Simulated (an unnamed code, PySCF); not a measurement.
# How long does CCSD(T) take for C3H9F3Si2?

C3H9F3Si2 (SMILES C[SiH2]C([SiH3])C(F)(F)F) has 17 atoms, and is taken here as neutral and with spin multiplicity 1. A run at the CCSD(T)/def2-SVP level (165 basis functions) finished in 39 s in the unnamed code, on 2 threads of an Intel Xeon 6975P-C (Granite Rapids).

Neighbour distances include: Si–C 1.88 to 1.92 Å, C–F 1.35 Å, C–C 1.51 Å, Si–H 1.49 Å. Single points, computed with the unnamed code. Each run used 2 threads of an Intel Xeon 6975P-C (Granite Rapids).
- MP2 (def2-TZVPP, 396 functions; 16 frozen orbitals): 17 s; energy −996.76145 hartree, correlation energy −1.50661 hartree
- CCSD(T) (def2-SVP, 165 functions; 16 frozen orbitals): 39 s; energy −995.82137 hartree, correlation energy −1.27539 hartree

No ratio is drawn from the two times, since the runs differ in settings.

Another geometry was used too. Neighbour distances include: Si–C 1.89 to 1.92 Å, C–F 1.35 Å, C–C 1.49 Å, Si–H 1.46 to 1.47 Å. NMR calculation with field gradients and fields on a grid, run with PySCF 2.14.0 (with in-house routines). Settings: pcSseg-1 (195 functions); density fitting; PBE0. Result: mean C shielding 137.6 ppm, mean H shielding 29.11 ppm, HOMO–LUMO gap 9.68 eV.

Neighbour distances include: Si–C 1.89 to 1.92 Å, C–F 1.35 Å, C–C 1.49 Å, Si–H 1.46 to 1.47 Å. Single point, computed with the unnamed code. Settings: def2-SVP (165 functions); no search from other starts. r²SCAN-D4 took 2.5 s on 2 threads of an Intel Xeon 6975P-C (Granite Rapids). Result: energy −997.52635 hartree, HOMO–LUMO gap 8.34 eV.

The CCSD(T)/def2-SVP run was launched with `dft run input.yaml --threads 2 --pin off --max-ram 5220MiB --events-out events.jsonl --progress --plain --runs-dir runs`.

Each time is the wall time of a single run on a shared host, where other jobs can slow it. The times of the unnamed code are those of a development build of December 2026. Unless noted, its times include a search for a lower state from other starts. Results belong to these settings; their convergence is not shown here.
